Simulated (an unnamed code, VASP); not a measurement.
Zr at 4 levels of theory: results, times and hardware

The system is a crystal of composition Zr. A run at the HSE06-D3(BJ)+U level (1 atom, 7×7×7 k mesh) took 56 min in VASP, with 1 MPI rank on an Intel Xeon Platinum 8259CL (Cascade Lake).

Cell: 1 atom, space group Fm-3m, edges of 3.189 Å, angles of 60°, 22.93 Å³ per atom. Single points, computed with VASP 6.6.1. Settings: plane waves to 520 eV with PAW (Zr_sv); no spin polarisation.

Method          k mesh    Gap (eV)  Pressure (GPa)  Wall time  Hardware                                                 Notes
LDA             13×13×13  none      −5.5            22 s       1 MPI rank, Intel Xeon Platinum 8488C (Sapphire Rapids)  also field gradients
PBEsol          13×13×13  none      −2.6            17 s       1 MPI rank, Intel Xeon Platinum 8488C (Sapphire Rapids)  also field gradients
r²SCAN          13×13×13  none      1.8             82 s       1 MPI rank, Intel Xeon Platinum 8488C (Sapphire Rapids)  also field gradients
HSE06-D3(BJ)+U  7×7×7     none      −1.3            56 min     1 MPI rank, Intel Xeon Platinum 8259CL (Cascade Lake)    U = 1 eV on Zr; also fields on a grid

At the same numerical settings on the same kind of machine, r²SCAN took about 3.7 times as long as LDA. No ratio to LDA is drawn for HSE06-D3(BJ)+U, since the runs differ in hardware and settings. The times of r²SCAN and HSE06-D3(BJ)+U include a first step with PBE, which took 15 s and 8.0 s.

Starting cell: 1 atom, space group Fm-3m, edges of 3.093 Å, angles of 60°, 20.93 Å³ per atom. Relaxation of cell and atoms, computed with the unnamed code. Settings: plane waves to 500 eV with PAW; an 8×8×8 k mesh; no spin polarisation. r²SCAN result: relaxed volume 23.18 Å³/atom, no gap.

Each step of the HSE06-D3(BJ)+U run was launched with:
    mpirun -np 1 vasp_std > vasp.out

Each time is the wall time of a single run on a host shared with other jobs, which makes it rough. The unnamed code was a development build of December 2026. Results belong to these settings; their convergence is not shown here.
